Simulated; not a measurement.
Timings for In31O49: PBEsol and HSE06

The system is a supercell of composition In31O49 with a charge of +1 per cell. A run at the HSE06 level (80 atoms, 1×1×1 shifted k mesh) took 1.9 min, on one NVIDIA GB300 GPU and 8 threads of an Arm Neoverse V2. Every run below took under five minutes.

Cell: 80 atoms, edges of 10.161 Å, angles of 90°, 13.12 Å³ per atom. Single point with forces, populations and analysis of states, run with an electronic-structure code. Settings: plane waves to 420 eV with PAW; a 1×1×1 shifted k mesh; spin-polarised; symmetry off. HSE06 took 1.9 min on one NVIDIA GB300 GPU and 8 threads of an Arm Neoverse V2. Result: gap 0.46 eV, largest force 1.306 eV/Å, net moment 2.00 μB.

At one k point in this cell, the results of HSE06 may be off. The forces show that the atoms are well away from equilibrium.

Starting cell: 80 atoms, edges of 10.161 Å, angles of 90°, 13.12 Å³ per atom. Its atoms' positions may differ from those above. Relaxation of the atoms, computed with an electronic-structure code. Further output: populations. Settings: plane waves to 420 eV with PAW; a 1×1×1 shifted k mesh; no spin polarisation; symmetry off. PBEsol took 16 s on one NVIDIA GB300 GPU and 8 threads of an Arm Neoverse V2. Result: gap 0.05 eV.

The HSE06 run was launched with:
    dft run in.yaml --threads 8 --pin off --max-ram 118750MiB --runs-dir r --events-out ev --progress --plain --backend cuda --devices 0,

Times are wall-clock times, each measured once on a shared host, where other jobs can slow it. Other jobs may have used the GPU too. The times of the program are those of a development build of December 2026. With spin, its times can include a search for a lower state. Gaps lie between the cell's highest filled and lowest empty level on the k mesh. Results belong to these settings; their convergence is not shown here.
